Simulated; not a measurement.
# Timings for HfH5SO3Cl: HF and PBE0

HfH5SO3Cl has 11 atoms, and is taken here as neutral and with spin multiplicity 1. A geometry optimisation at the PBE0-D4/def2-SVP level (135 basis functions) finished in 39 s, on 4 threads of an Intel Xeon 6975P-C (Granite Rapids).

Neighbour distances at the start include: Hf–S 2.54 Å, Hf–O 1.91 to 1.93 Å, Cl–H 1.34 Å, S–H 1.36 Å. No bond of normal length joins HfH4SO3 and HCl, which come within 2.59 Å. Geometry optimisation, computed with an electronic-structure code. Settings: def2-SVP (135 functions); core potential. PBE0-D4 took 39 s on 4 threads of an Intel Xeon 6975P-C (Granite Rapids). Result: energy −1134.36645 hartree, dipole 3.32 D.

Neighbour distances at the start include: Hf–S 2.55 Å, Hf–O 1.92 to 1.93 Å, Cl–H 1.33 Å, S–H 1.34 Å. No bond of normal length joins HfH4SO3 and HCl, which come within 2.60 Å. Geometry optimisation, computed with an electronic-structure code. Settings: def2-SVP (135 functions); core potential. HF took 29 s on 2 threads of an Arm Neoverse V1. Result: energy −1131.82279 hartree, dipole 3.59 D.

The PBE0-D4 run was launched with `dft run input.yaml --threads 4 --pin off --max-ram 5120MiB --backend cpu --events-out ev --progress --plain --runs-dir out`.

Each time is the wall time of a single run on a host shared with other jobs, which makes it rough. The times of the program are those of a development build of December 2026. Unless noted, its times include a search for a lower state from other starts. Results belong to these settings; their convergence is not shown here.
